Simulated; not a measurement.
# Timings for Si6N8: PBE, PBE0 and more

Si6N8 has 14 atoms, and is taken here as neutral and with spin multiplicity 3, which need not be its ground state. A run at the PBE0-D4/def2-SVP level (220 basis functions) took 51 s, on 4 threads of an Arm Neoverse V2. Every run below took under five minutes.

Neighbour distances: Si–Si 2.71 Å, Si–N 1.60 to 1.83 Å, N–N 1.51 Å. Single points, computed with an electronic-structure code. Settings: def2-SVP (220 functions); unrestricted; no search from other starts. Each one ran with 4 threads of an Arm Neoverse V2.
- PBE-D4 (started from an earlier run): 29 s; energy −2172.62600 hartree
- r²SCAN-D4 (started from an earlier run): 76 s; energy −2173.57115 hartree
- PBE0-D4: 51 s; energy −2172.71839 hartree

No ratio to PBE-D4 is drawn for r²SCAN-D4 or PBE0-D4, because of different settings or a start from an earlier run. ⟨S²⟩ of the unrestricted determinant reaches 2.61, against 2.00 for a pure spin state.

The PBE0-D4 run was launched with `dft run in.yaml --threads 4 --pin off --events-out ev --progress --plain --max-ram 6963MiB`.

Times are wall-clock times, each measured once on a shared host, where other jobs can slow it. The times of the program are those of a development build of December 2026. The results hold for the settings shown, and need not be converged.
